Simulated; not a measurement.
# CH5BClNSSi: results and run times by method

CH5BClNSSi (SMILES NC1S[SiH2]B1Cl) has 11 atoms, and is taken here as neutral and with spin multiplicity 1. A geometry optimisation at the PBE0-D4/def2-SVP level (121 basis functions) needed 3.3 min, on 1 thread of an Arm Neoverse V2. Every run below took under five minutes.

Neighbour distances at the start include: Si–S 2.18 Å, C–S 1.90 Å, B–Cl 1.75 Å, B–Si 2.01 Å. Geometry optimisation, run with an electronic-structure code. Settings: def2-SVP (121 functions). PBE0-D4 took 3.3 min on 1 thread of an Arm Neoverse V2. Result: energy −1267.66116 hartree, dipole 3.46 D.

Neighbour distances at the start include: Si–S 2.09 Å, C–S 1.80 Å, B–Cl 1.86 Å, B–Si 1.98 Å. Geometry optimisation, run with an electronic-structure code. Settings: cc-pVDZ (121 functions). PBE-D4 took 98 s on 2 threads of an Arm Neoverse V1. Result: energy −1268.00302 hartree, dipole 3.43 D.

The PBE0-D4/def2-SVP run was launched with `dft run input.yaml --threads 1 --pin off --max-ram 2560MiB --backend cpu --events-out ev --progress --plain --runs-dir out`.

Each time is the wall time of a single run on a shared host, where other jobs can slow it. The program was a development build of December 2026, and later builds may differ in speed. Unless noted, its times include a search for a lower state from other starts. Results belong to these settings; their convergence is not shown here.
